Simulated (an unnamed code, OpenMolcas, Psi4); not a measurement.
# The cost of calculations on C2F5

C2F5 (SMILES F[C](F)C(F)(F)F) has 7 atoms, and is taken here as neutral and with spin multiplicity 4, which need not be its ground state. A run at the CCSD(T)/cc-pVDZ level (98 basis functions) finished in 3.9 min in the unnamed code, on 1 thread of an Intel Xeon Platinum 8488C (Sapphire Rapids).

Neighbour distances: C–F 1.31 to 1.34 Å, C–C 1.51 Å. Single points, computed with the unnamed code. Settings: cc-pVDZ (98 functions); unrestricted. Hardware for each run: 1 thread of an Intel Xeon Platinum 8488C (Sapphire Rapids).

| Method | Energy (hartree) | Correlation energy (hartree) | Wall time | Notes |
| --- | --- | --- | --- | --- |
| BLYP | −574.93167 | – | 17 s |  |
| PBE | −574.45253 | – | 16 s |  |
| r²SCAN | −574.75725 | – | 31 s |  |
| HF | −572.42519 | – | 11 s |  |
| B3LYP | −574.96869 | – | 14 s |  |
| PBE0 | −574.42642 | – | 13 s |  |
| ωB97M-V | −574.82696 | – | 1.9 min |  |
| B2PLYP | −574.52691 | – | 23 s | 7 frozen orbitals |
| MP2 | −573.61638 | −1.19120 | 9.6 s | 7 frozen orbitals |
| RPA@PBE | −574.10337 | −1.77021 | 30 s | 7 frozen orbitals |
| CCSD(T) | −573.66115 | −1.23597 | 3.9 min | 7 frozen orbitals |

No ratio to PBE is drawn for the higher levels, because of different settings or searches for a lower state. MP2 gives 96 % of the correlation energy of CCSD(T).

The geometry is the same as above. Single points, computed with Psi4 1.11. Settings: cc-pVDZ (98 functions); unrestricted.

| Method | Energy (hartree) | Correlation energy (hartree) | Dipole (D) | Notes |
| --- | --- | --- | --- | --- |
| PBE | −574.45253 | – | 0.06 |  |
| r²SCAN | −574.75725 | – | 0.09 | also forces |
| HF | −572.42519 | – | 0.45 | also forces |
| PBE0 | −574.42642 | – | 0.12 | also forces |
| B2PLYP | −574.52704 | – | – | 7 frozen orbitals; density fitting for correlation |
| MP2 | −573.61638 | −1.19120 | – | 7 frozen orbitals |
| MP3 | −573.60492 | −1.17973 | – | 7 frozen orbitals |
| CCSD | −573.62761 | −1.20243 | – | 7 frozen orbitals |

MP2 gives 99 % of the correlation energy of CCSD.

The geometry is the same as above. Single points, computed with OpenMolcas 26.06. Settings: cc-pVDZ (98 functions); unrestricted. Each one ran with 1 thread of an Arm Neoverse V1.

| Method | Energy (hartree) | Dipole (D) |
| --- | --- | --- |
| PBE | −574.45253 | 0.06 |
| r²SCAN | −574.75725 | 0.09 |
| HF | −572.42519 | 0.45 |
| B3LYP | −574.96870 | 0.09 |

The CCSD(T) run was launched with `dft run job.yaml --threads 1 --pin off --max-ram 3480MiB --events-out events.jsonl --progress --plain --runs-dir runs`.

Times are wall-clock times, each measured once on a shared host, where other jobs can slow it. The unnamed code was a development build of December 2026, and later builds may differ in speed. Unless noted, its times include a search for a lower state from other starts. The results hold for the settings shown, and need not be converged.
